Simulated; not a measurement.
# What PBE and CCSDT(Q) cost for GeP2H

GeP2H has 4 atoms, and is taken here as neutral and with spin multiplicity 4, which need not be its ground state. A run at the CCSDT(Q)/cc-pVDZ level (68 basis functions) took 87 s, on 1 thread of an Arm Neoverse V2.

Neighbour distances: Ge–P 2.25 Å, P–P 2.07 Å, P–H 1.42 Å. Single points, run with an electronic-structure code. Each run used 1 thread of an Arm Neoverse V2.

| Method | Basis | Energy (hartree) | Correlation energy (hartree) | Wall time | Notes |
| --- | --- | --- | --- | --- | --- |
| BLYP | cc-pVDZ (68 functions) | −2760.26249 | – | 5.5 s | unrestricted |
| PBE | cc-pVDZ (68 functions) | −2759.57858 | – | 5.5 s | unrestricted |
| r²SCAN | cc-pVDZ (68 functions) | −2760.14338 | – | 14 s | unrestricted |
| HF | cc-pVDZ (68 functions) | −2757.35183 | – | 4.5 s | unrestricted |
| B3LYP | cc-pVDZ (68 functions) | −2760.28226 | – | 4.6 s | unrestricted |
| PBE0 | cc-pVDZ (68 functions) | −2759.68557 | – | 4.5 s | unrestricted |
| ωB97M-V | cc-pVDZ (68 functions) | −2760.04034 | – | 20 s | unrestricted |
| B2PLYP | cc-pVDZ (68 functions) | −2759.51731 | – | 6.0 s | 24 frozen orbitals; unrestricted |
| MP2 | cc-pVDZ (68 functions) | −2757.60489 | −0.25316 | 2.8 s | 24 frozen orbitals; unrestricted; no search from other starts; density fitting; also forces |
| RPA@PBE | cc-pVDZ (68 functions) | −2757.79486 | −0.48962 | 9.0 s | 24 frozen orbitals; unrestricted |
| CCSD(T) | cc-pVDZ (68 functions) | −2757.66365 | −0.31182 | 12 s | 24 frozen orbitals; unrestricted |
| CCSDT | STO-3G (37 functions) | −2726.15530 | −0.10750 | 41 s | no frozen orbitals; restricted open-shell |
| CCSDT(Q) | cc-pVDZ (68 functions) | −2757.66702 | −0.31518 | 87 s | 24 frozen orbitals; unrestricted |

No ratio to PBE/cc-pVDZ is drawn for the higher levels, because of different settings or searches for a lower state. ⟨S²⟩ of the unrestricted determinant reaches 3.92, against 3.75 for a pure spin state. CCSDT(Q)/cc-pVDZ lies 3.37 millihartree below CCSD(T)/cc-pVDZ.

Another geometry was used too. Neighbour distances: Ge–P 2.26 Å, P–P 2.08 Å, P–H 1.42 Å. The geometry need not be a minimum. Single points, computed with an electronic-structure code. Each one ran with 1 thread of an Arm Neoverse V2.

| Method | Basis | Energy (hartree) | Wall time | Notes |
| --- | --- | --- | --- | --- |
| PBE | cc-pVDZ (68 functions) | −2759.57890 | 3.5 s | unrestricted |
| SC-NEVPT2(9,7) | STO-3G (37 functions) | −2726.13231 | 1.8 s | restricted open-shell |

No ratio is drawn from the two times, since the runs differ in settings.

The CCSDT(Q)/cc-pVDZ run was launched with `dft run in.yaml --threads 1 --pin off --events-out ev --progress --plain --max-ram 2393MiB`.

Each time is the wall time of a single run on a host shared with other jobs, which makes it rough. The times of the program are those of a development build of December 2026. Unless noted, its times include a search for a lower state from other starts. The results hold for the settings shown, and need not be converged.
